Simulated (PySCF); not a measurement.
# Timings for C4H10SSi2: LDA and PBE0

C4H10SSi2 (SMILES CC(=S)[SiH2]C=C[SiH3]) has 17 atoms, and is taken here as neutral and with spin multiplicity 1. An NMR calculation at the PBE0/pcSseg-1 level (190 basis functions) needed 41 s in PySCF, on 1 thread of an Arm Neoverse V1. Every run below took under a minute.

Neighbour distances include: C–S 1.63 Å, Si–C 1.88 to 1.91 Å, C–C 1.33 to 1.49 Å, Si–H 1.46 to 1.47 Å. NMR calculations, computed with PySCF 2.14.0 (with in-house routines). Settings: pcSseg-1 (190 functions); density fitting. Hardware for each run: 1 thread of an Arm Neoverse V1.

| Method | Mean C shielding (ppm) | Mean H shielding (ppm) | HOMO–LUMO gap (eV) | Wall time | Notes |
| --- | --- | --- | --- | --- | --- |
| LDA | 3.1 | 26.25 | 1.78 | 20 s | continuum solvent, chloroform |
| PBE0 | 13.6 | 26.98 | 3.83 | 41 s | also field gradients and a triplet excitation |

No ratio is drawn from the two times, since the runs differ in settings.

Times are wall-clock times, each measured once on a host shared with other jobs, which makes it rough. The results hold for the settings shown, and need not be converged.
